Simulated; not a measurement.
# MoGa63As64 at 2 levels of theory: results, times and hardware

The system is a supercell of composition MoGa63As64 with a charge of −1 per cell. A run at the HSE06 level (128 atoms, 1×1×1 shifted k mesh) needed 6.3 min, on one NVIDIA GB300 GPU and 8 threads of an Arm Neoverse V2. Every run below took under ten minutes.

Cell: 128 atoms, edges of 16.009 Å, angles of 60°, 22.67 Å³ per atom. Single point with forces, populations and analysis of states, computed with an electronic-structure code. Settings: plane waves to 420 eV with PAW; a 1×1×1 shifted k mesh; no spin polarisation; symmetry off. HSE06 took 6.3 min on one NVIDIA GB300 GPU and 8 threads of an Arm Neoverse V2. Result: largest force 0.372 eV/Å.

At one k point in this cell, the results of HSE06 may be off.

Starting cell: 128 atoms, edges of 16.009 Å, angles of 60°, 22.67 Å³ per atom. Its atoms' positions may differ from those above. Relaxation of the atoms, run with an electronic-structure code. Further output: populations. Settings: plane waves to 420 eV with PAW; a 1×1×1 shifted k mesh; no spin polarisation; symmetry off. PBEsol took 21 s on one NVIDIA GB300 GPU and 8 threads of an Arm Neoverse V2. Result: gap 0.36 eV.

The HSE06 run was launched with `dft run in.yaml --threads 8 --pin off --max-ram 118750MiB --runs-dir r --events-out ev --progress --plain --backend cuda --devices 0,`.

Each time is the wall time of a single run on a host shared with other jobs, which makes it rough. Other jobs may have used the GPU too. The times of the program are those of a development build of December 2026. Gaps lie between the cell's highest filled and lowest empty level on the k mesh. Results belong to these settings; their convergence is not shown here.
